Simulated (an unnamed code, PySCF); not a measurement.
# The cost of calculations on C6H6F2O

C6H6F2O (SMILES FC(F)C1=COC=CC1) has 15 atoms, and is taken here as neutral and with spin multiplicity 1. A run at the CCSD(T)/def2-SVP level (156 basis functions) finished in 74 s in the unnamed code, on 4 threads of an Arm Neoverse V1.

Neighbour distances: C–F 1.35 to 1.36 Å, C–O 1.35 to 1.37 Å, C–C 1.32 to 1.51 Å, C–H 1.08 to 1.10 Å. NMR calculations, run with PySCF 2.14.0 (with in-house routines). Settings: density fitting. Hardware for each run: 1 thread of an Arm Neoverse V2.

| Method | Basis | Mean C shielding (ppm) | Mean H shielding (ppm) | HOMO–LUMO gap (eV) | Notes |
| --- | --- | --- | --- | --- | --- |
| B97-D | def2-SVP (156 functions) | 89.4 | 27.09 | 4.08 |  |
| PBE0 | pcSseg-1 (183 functions) | 76.6 | 26.61 | 6.14 | also field gradients |

Another geometry was used too. Neighbour distances: C–F 1.36 Å, C–O 1.35 to 1.37 Å, C–C 1.33 to 1.50 Å, C–H 1.09 to 1.11 Å. Single points, computed with the unnamed code. Each run used 4 threads of an Arm Neoverse V1.

| Method | Basis | Energy (hartree) | Correlation energy (hartree) | Wall time | Notes |
| --- | --- | --- | --- | --- | --- |
| MP2 | def2-TZVPP (363 functions) | −506.28354 | −1.67649 | 14 s | 9 frozen orbitals |
| CCSD(T) | def2-SVP (156 functions) | −505.43822 | −1.42621 | 74 s | 9 frozen orbitals |

No ratio is drawn from the two times, since the runs differ in settings.

Another geometry was used too. Neighbour distances: C–F 1.36 Å, C–O 1.35 to 1.37 Å, C–C 1.32 to 1.51 Å, C–H 1.08 to 1.10 Å. Single point, computed with the unnamed code. Settings: def2-SVP (156 functions); no search from other starts. r²SCAN-D4 took 2.4 s on 4 threads of an Arm Neoverse V1. Result: energy −506.47953 hartree.

The CCSD(T)/def2-SVP run was launched with `dft run input.yaml --threads 4 --pin off --max-ram 7830MiB --events-out events.jsonl --progress --plain --runs-dir runs`.

Times are wall-clock times, each measured once on a shared host, where other jobs can slow it. The unnamed code was a development build of December 2026, and later builds may differ in speed. Unless noted, its times include a search for a lower state from other starts. The results hold for the settings shown, and need not be converged.
